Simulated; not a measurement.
# Timings for C3H7ClSi: BLYP and B2PLYP

C3H7ClSi has 12 atoms, and is taken here with a charge of +1 and with spin multiplicity 2. A run at the B2PLYP/def2-SVP level (113 basis functions) needed 3.0 s, on 4 threads of an AMD EPYC 9R45 (Zen 5). Every run below took under ten seconds.

Neighbour distances include: Si–Cl 2.07 Å, Si–C 1.77 to 2.16 Å, C–C 1.59 to 1.63 Å, Si–H 1.61 Å. No bond of normal length joins C3H6ClSi and H, which come within 1.45 Å. The geometry need not be a minimum. Single point, computed with an electronic-structure code. Settings: def2-SVP (113 functions); unrestricted; scalar-relativistic. B2PLYP (13 frozen orbitals) took 3.0 s on 4 threads of an AMD EPYC 9R45 (Zen 5). Result: energy −868.36581 hartree.

Another geometry was used too. Neighbour distances: Si–Cl 2.40 Å, Si–C 1.71 to 2.03 Å, C–C 1.40 to 1.58 Å, C–H 0.86 to 1.19 Å. No bond of normal length joins C3H4ClSi, H, H and H, which come within 1.36 Å. The geometry need not be a minimum. Single point, computed with an electronic-structure code. Settings: def2-SVP (113 functions); unrestricted. BLYP-D4 took 1.3 s on 4 threads of an AMD EPYC 9R45 (Zen 5). Result: energy −867.25301 hartree.

The B2PLYP run was launched with `dft run in.yaml --threads 4 --pin off --events-out ev --progress --plain --max-ram 10444MiB`.

Times are wall-clock times, each measured once on a shared host, where other jobs can slow it. The times of the program are those of a development build of December 2026. Unless noted, its times include a search for a lower state from other starts. Results belong to these settings; their convergence is not shown here.
